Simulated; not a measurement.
# How long does r²SCAN take for C5H7N?

C5H7N (SMILES C=CC1=NCC1) has 13 atoms, and is taken here as neutral and with spin multiplicity 1. A run at the r²SCAN-D4/def2-SVP level (119 basis functions) took 1.1 s, on 4 threads of an Arm Neoverse V2.

Neighbour distances: C–N 1.29 to 1.47 Å, C–C 1.33 to 1.55 Å, C–H 1.08 to 1.09 Å. Single points, run with an electronic-structure code. Hardware for each run: 4 threads of an Arm Neoverse V2.

| Method | Basis | Energy (hartree) | Wall time | Notes |
| --- | --- | --- | --- | --- |
| r²SCAN-D4 | def2-SVP (119 functions) | −249.08629 | 1.1 s | no search from other starts |
| HF | STO-3G (37 functions) | −244.74542 | 0.12 s |  |

No cost ratio is given, since the runs differ in settings.

The r²SCAN-D4/def2-SVP run was launched with `dft run input.yaml --threads 4 --pin off --max-ram 8700MiB --events-out events.jsonl --progress --plain --runs-dir runs`.

Each time is the wall time of a single run on a host shared with other jobs, which makes it rough. The times of the program are those of a development build of December 2026. Unless noted, its times include a search for a lower state from other starts. Results belong to these settings; their convergence is not shown here.
